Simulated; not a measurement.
# Timings for AlSi48C46: PBEsol and HSE06

The system is a supercell of composition AlSi48C46. A run at the HSE06 level (95 atoms, 1×1×1 shifted k mesh) finished in 48 s, on one NVIDIA GB300 GPU and 8 threads of an Arm Neoverse V2. Every run below took under a minute.

Cell: 95 atoms, edges of 9.234, 10.663 and 10.076 Å, angles of 90°, 10.44 Å³ per atom. Single point with forces, populations and analysis of states, computed with an electronic-structure code. Settings: plane waves to 420 eV with PAW; a 1×1×1 shifted k mesh; spin-polarised; symmetry off. HSE06 took 48 s on one NVIDIA GB300 GPU and 8 threads of an Arm Neoverse V2. Result: largest force 0.278 eV/Å.

At one k point in this cell, the results of HSE06 may be off.

Starting cell: 95 atoms, edges of 9.234, 10.663 and 10.076 Å, angles of 90°, 10.44 Å³ per atom. Its atoms' positions may differ from those above. Relaxation of the atoms, computed with an electronic-structure code. Further output: populations. Settings: plane waves to 420 eV with PAW; a 1×1×1 shifted k mesh; spin-polarised; symmetry off. PBEsol took 22 s on one NVIDIA GB300 GPU and 8 threads of an Arm Neoverse V2. Result: gap 0.25 eV, net moment 1.00 μB.

The HSE06 run was launched with `dft run in.yaml --threads 8 --pin off --max-ram 118750MiB --runs-dir r --events-out ev --progress --plain --backend cuda --devices 0,`.

Times are wall-clock times, each measured once on a host shared with other jobs, which makes it rough. Other jobs may have used the GPU too. The program was a development build of December 2026, and later builds may differ in speed. With spin, its times can include a search for a lower state. Gaps lie between the cell's highest filled and lowest empty level on the k mesh. Results belong to these settings; their convergence is not shown here.
